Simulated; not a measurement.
# VSi63: results and run times by method

The system is a supercell of composition VSi63. A run at the HSE06 level (64 atoms, 1×1×1 shifted k mesh) needed 9.6 min, on 7 threads of an Arm Neoverse V2. Every run below took under ten minutes.

Starting cell: 64 atoms, edges of 10.866 Å, angles of 90°, 20.04 Å³ per atom. Relaxation of the atoms, computed with an electronic-structure code. Further output: populations. Settings: plane waves to 420 eV with PAW; a 1×1×1 shifted k mesh; spin-polarised; symmetry off. PBEsol took 2.8 min on 7 threads of an Arm Neoverse V2. Result: gap 0.13 eV, net moment 1.00 μB.

Cell: 64 atoms, edges of 10.866 Å, angles of 90°, 20.04 Å³ per atom. Its atoms' positions may differ from those above. Single point with forces, populations and analysis of states, run with an electronic-structure code. Settings: plane waves to 420 eV with PAW; a 1×1×1 shifted k mesh; spin-polarised; symmetry off. HSE06 took 9.6 min on 7 threads of an Arm Neoverse V2. Result: largest force 0.526 eV/Å.

At one k point in this cell, the results of HSE06 may be off. The forces show that the atoms are well away from equilibrium.

Each time is the wall time of a single run on a shared host, where other jobs can slow it. The times of the program are those of a development build of December 2026. With spin, its times can include a search for a lower state. Gaps lie between the cell's highest filled and lowest empty level on the k mesh. The results hold for the settings shown, and need not be converged.
